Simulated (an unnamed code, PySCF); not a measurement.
# What CCSD(T) cost for Ge2H6S

Ge2H6S (SMILES [GeH3][S][GeH3]) has 9 atoms, and is taken here as neutral and with spin multiplicity 1. A run at the CCSD(T)/def2-TZVPP level (222 basis functions) needed 2.3 min in the unnamed code, on 4 threads of an Arm Neoverse V1.

Neighbour distances: Ge–S 2.22 Å, Ge–H 1.53 to 1.54 Å. Single points, computed with the unnamed code. Each run used 4 threads of an Arm Neoverse V1.

| Method | Basis | Energy (hartree) | Correlation energy (hartree) | HOMO–LUMO gap (eV) | Dipole (D) | Wall time | Notes |
| --- | --- | --- | --- | --- | --- | --- | --- |
| LDA | def2-TZVPP (222 functions) | −4548.10114 | – | 4.77 | – | 1.1 s |  |
| revPBE-D4 | def2-TZVPP (222 functions) | −4555.47112 | – | 5.07 | – | 2.0 s |  |
| B97M-V | def2-TZVPP (222 functions) | −4554.97851 | – | 5.68 | – | 8.5 s |  |
| r²SCAN-D4 | def2-TZVPP (222 functions) | −4555.80318 | – | 5.57 | 1.22 | 5.5 s | also forces |
| HSE06-D4 | def2-TZVPP (222 functions) | −4555.17966 | – | 6.27 | – | 3.7 s |  |
| LC-ωPBE | def2-TZVPP (222 functions) | −4555.19407 | – | 11.90 | – | 2.7 s |  |
| PBE0-D4 | def2-TZVPP (222 functions) | −4555.18719 | – | 7.04 | – | 3.3 s |  |
| B2PLYP | def2-TZVPP (222 functions) | −4554.97522 | – | – | – | 5.5 s | 23 frozen orbitals |
| MP2 | def2-QZVPP (428 functions) | −4553.15000 | −1.24820 | – | – | 23 s | 23 frozen orbitals |
| RPA@PBE | def2-TZVPP (222 functions) | −4552.90609 | −1.17275 | – | – | 4.4 s | 23 frozen orbitals |
| CCSD(T) | def2-TZVPP (222 functions) | −4552.57731 | −0.77138 | – | – | 2.3 min | 23 frozen orbitals |

On like hardware and at like settings, B2PLYP/def2-TZVPP took about 4.8 times as long as LDA/def2-TZVPP, RPA@PBE/def2-TZVPP about 3.8 times and CCSD(T)/def2-TZVPP about 120 times. No ratio to LDA/def2-TZVPP is drawn for r²SCAN-D4/def2-TZVPP or MP2/def2-QZVPP, since the runs differ in settings.

Neighbour distances: Ge–S 2.22 Å, Ge–H 1.53 to 1.54 Å. Single points, computed with PySCF 2.14.0. Each run used 1 thread of an Intel Xeon at 2.5 GHz (Skylake/Cascade Lake).

| Method | Basis | Energy (hartree) | Correlation energy (hartree) | HOMO–LUMO gap (eV) | Dipole (D) | Notes |
| --- | --- | --- | --- | --- | --- | --- |
| PBE | aug-cc-pVDZ (153 functions) | −4554.95131 | – | 4.74 | 1.19 | also forces |
| HF | def2-SVP (112 functions) | −4551.13654 | – | 13.21 | 1.53 | also forces |
| PBE0 | def2-SVP (112 functions) | −4554.51566 | – | 7.11 | 1.37 | also forces |
| CCSD(T) | cc-pVDZ (102 functions) | −4552.16663 | −0.44196 | – | – | 23 frozen orbitals |

The CCSD(T)/def2-TZVPP run was launched with `dft run in.yaml --threads 4 --pin off --events-out ev --progress --plain --max-ram 10444MiB`.

Times are wall-clock times, each measured once on a host shared with other jobs, which makes it rough. The times of the unnamed code are those of a development build of December 2026. Unless noted, its times include a search for a lower state from other starts. The results hold for the settings shown, and need not be converged.
